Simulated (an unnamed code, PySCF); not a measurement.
C5H9B: results and run times by method

C5H9B (SMILES BC=CC(=C)C) has 15 atoms, and is taken here as neutral and with spin multiplicity 1. A run at the CCSD(T)/def2-SVP level (129 basis functions) finished in 17 s in the unnamed code, on 2 threads of an Intel Xeon. Every run below took under a minute.

Neighbour distances: C–C 1.35 to 1.50 Å, B–C 1.53 Å, C–H 1.09 to 1.10 Å, B–H 1.21 Å. Single points, computed with the unnamed code. Each run used 2 threads of an Intel Xeon.

Method   Basis                       Energy (hartree)  Correlation energy (hartree)  Wall time  Notes
MP2      def2-TZVPP (312 functions)  −220.21705        −0.91903                      15 s       6 frozen orbitals
CCSD(T)  def2-SVP (129 functions)    −219.91402        −0.85517                      17 s       6 frozen orbitals

No cost ratio is given, since the runs differ in settings.

Another geometry was used too. Neighbour distances: C–C 1.34 to 1.50 Å, B–C 1.53 Å, C–H 1.08 to 1.09 Å, B–H 1.17 Å. TDDFT calculation with polarisability and fields on a grid, computed with PySCF 2.14.0 (with in-house routines). Settings: def2-SVPD (192 functions); density fitting; PBE0 (6 singlets and 2 triplets). Result: lowest singlet excitation 4.69 eV, HOMO–LUMO gap 4.97 eV.

Neighbour distances: C–C 1.34 to 1.50 Å, B–C 1.53 Å, C–H 1.08 to 1.09 Å, B–H 1.17 Å. Single point, run with the unnamed code. Settings: def2-SVP (129 functions); no search from other starts. r²SCAN-D4 took 1.4 s on 2 threads of an Intel Xeon 6975P-C (Granite Rapids). Result: energy −220.43574 hartree, HOMO–LUMO gap 3.52 eV.

The CCSD(T)/def2-SVP run was launched with:
    dft run input.yaml --threads 2 --pin off --max-ram 4350MiB --events-out events.jsonl --progress --plain --runs-dir runs

Times are wall-clock times, each measured once on a host shared with other jobs, which makes it rough. The times of the unnamed code are those of a development build of December 2026. Unless noted, its times include a search for a lower state from other starts. Results belong to these settings; their convergence is not shown here.
